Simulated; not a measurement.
CClGeMg: results and run times by method

CClGeMg has 4 atoms, and is taken here as neutral and with spin multiplicity 2. A run at the r²SCAN-D4/def2-SVP level (82 basis functions) took 2.9 s, on 2 threads of an Intel Xeon at 2.7 GHz.

Neighbour distances include: Ge–Cl 2.42 Å, Ge–C 1.84 Å, Mg–Cl 2.64 Å, C–Cl 1.98 Å. Single points, computed with an electronic-structure code. Settings: unrestricted. Each one ran with 2 threads of an Intel Xeon at 2.7 GHz.

Method     Basis                    Energy (hartree)  Wall time  Notes
r²SCAN-D4  def2-SVP (82 functions)  −2774.69638       2.9 s      no search from other starts
HF         STO-3G (41 functions)    −2740.71286       1.2 s

No ratio is drawn from the two times, since the runs differ in settings. ⟨S²⟩ of the unrestricted determinant reaches 1.45, against 0.75 for a pure spin state.

The r²SCAN-D4/def2-SVP run was launched with:
    dft run input.yaml --threads 2 --pin off --max-ram 4350MiB --events-out events.jsonl --progress --plain --runs-dir runs

Each time is the wall time of a single run on a shared host, where other jobs can slow it. The times of the program are those of a development build of December 2026. Unless noted, its times include a search for a lower state from other starts. Results belong to these settings; their convergence is not shown here.
